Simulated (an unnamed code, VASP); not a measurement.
# BeGeSb2: results and run times by method

The system is a crystal of composition BeGeSb2. A run at the HSE06 level (4 atoms, 6×6×4 k mesh) needed 15 min in the unnamed code, on 2 threads of an Intel Xeon at 2.5 GHz (Skylake/Cascade Lake).

Cell: 4 atoms, space group P3m1, edges of 4.140, 4.140 and 6.860 Å, angles of 90°, 90° and 120°, 25.46 Å³ per atom. Single points with forces and stress, computed with the unnamed code. Settings: no spin polarisation.

| Method | Basis | k mesh | Gap (eV) | Pressure (GPa) | Largest force (eV/Å) | Wall time | Hardware | Notes |
| --- | --- | --- | --- | --- | --- | --- | --- | --- |
| PBE | PAW, 420 eV | 12×12×4 | none | 1.2 | 0.283 | 36 s | 2 threads, Intel Xeon at 2.5 GHz (Skylake/Cascade Lake) | also bands on a path |
| r²SCAN | PAW, 500 eV | 6×6×4 | none | 0.0 | 0.001 | 11 s | 2 threads, Arm Neoverse V1 |  |
| HSE06 | PAW, 420 eV | 6×6×4 | none | −0.5 | 0.044 | 15 min | 2 threads, Intel Xeon at 2.5 GHz (Skylake/Cascade Lake) | also bands on a path and fields on a grid |
| PBE0 | PAW, 420 eV | 6×6×4 | none | −0.6 | 0.058 | 8.9 min | 2 threads, Intel Xeon at 2.5 GHz (Skylake/Cascade Lake) | also fields on a grid |

No ratio to PBE is drawn for r²SCAN, HSE06 or PBE0, since the runs differ in hardware or settings.

Starting cell: 4 atoms, space group P3m1, edges of 4.168, 4.168 and 6.901 Å, angles of 90°, 90° and 120°, 25.96 Å³ per atom. Relaxations of cell and atoms, computed with VASP 6.6.1. Settings: a 6×6×4 k mesh; no spin polarisation.

| Method | Basis | Relaxed volume (Å³/atom) | Gap (eV) |
| --- | --- | --- | --- |
| LDA | PAW (Be, Ge_d, Sb), 600 eV | 24.41 | none |
| r²SCAN | PAW (Be, Ge_d, Sb), 660 eV | 25.54 | none |

r²SCAN includes a first relaxation with PBE.

Starting cell: 4 atoms, space group P3m1, edges of 4.140, 4.140 and 6.860 Å, angles of 90°, 90° and 120°, 25.46 Å³ per atom. Relaxation of cell and atoms, run with VASP 6.6.1. Settings: plane waves to 600 eV with PAW (Be, Ge_d, Sb); a 6×6×2 k mesh; no spin polarisation. HSE06 result: relaxed volume 25.06 Å³/atom, no gap.

HSE06 includes a first relaxation with PBE.

The HSE06 (unnamed code) run was launched with `dft run input.yaml --threads 2 --pin off --max-ram 2211MiB --backend cpu --events-out ev --progress --plain --runs-dir out`.

Times are wall-clock times, each measured once on a host shared with other jobs, which makes it rough. The unnamed code was a development build of December 2026, and later builds may differ in speed. The 6×6×2 mesh is coarse, and a denser one would cost more. Results belong to these settings; their convergence is not shown here.
